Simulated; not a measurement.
# CH6GeO4 at 3 levels of theory: results, times and hardware

CH6GeO4 (SMILES O[CH2][Ge]([OH])([OH])[OH]) has 12 atoms, and is taken here as neutral and with spin multiplicity 1. A run at the CCSD(T)/def2-SVP level (132 basis functions) needed 48 s, on 2 threads of an Arm Neoverse V2.

Neighbour distances include: Ge–O 1.76 to 1.78 Å, Ge–C 1.95 Å, C–O 1.40 Å, O–H 0.96 to 0.97 Å. Single points, computed with an electronic-structure code. Each run used 2 threads of an Arm Neoverse V2.
- MP2 (def2-TZVPP, 287 functions; 14 frozen orbitals): 12 s; energy −2417.81018 hartree, correlation energy −1.39179 hartree
- CCSD(T) (def2-SVP, 132 functions; 14 frozen orbitals): 48 s; energy −2416.88536 hartree, correlation energy −1.16900 hartree

No ratio is drawn from the two times, since the runs differ in settings.

Another geometry was used too. Neighbour distances include: Ge–O 1.74 to 1.76 Å, Ge–C 2.02 Å, C–O 1.40 Å, O–H 0.95 to 0.96 Å. Single point, computed with an electronic-structure code. Settings: def2-SVP (132 functions); no search from other starts. r²SCAN-D4 took 2.8 s on 2 threads of an Arm Neoverse V2. Result: energy −2418.98012 hartree, HOMO–LUMO gap 6.24 eV.

The CCSD(T)/def2-SVP run was launched with `dft run input.yaml --threads 2 --pin off --max-ram 6090MiB --events-out events.jsonl --progress --plain --runs-dir runs`.

Each time is the wall time of a single run on a shared host, where other jobs can slow it. The program was a development build of December 2026, and later builds may differ in speed. Unless noted, its times include a search for a lower state from other starts. Results belong to these settings; their convergence is not shown here.
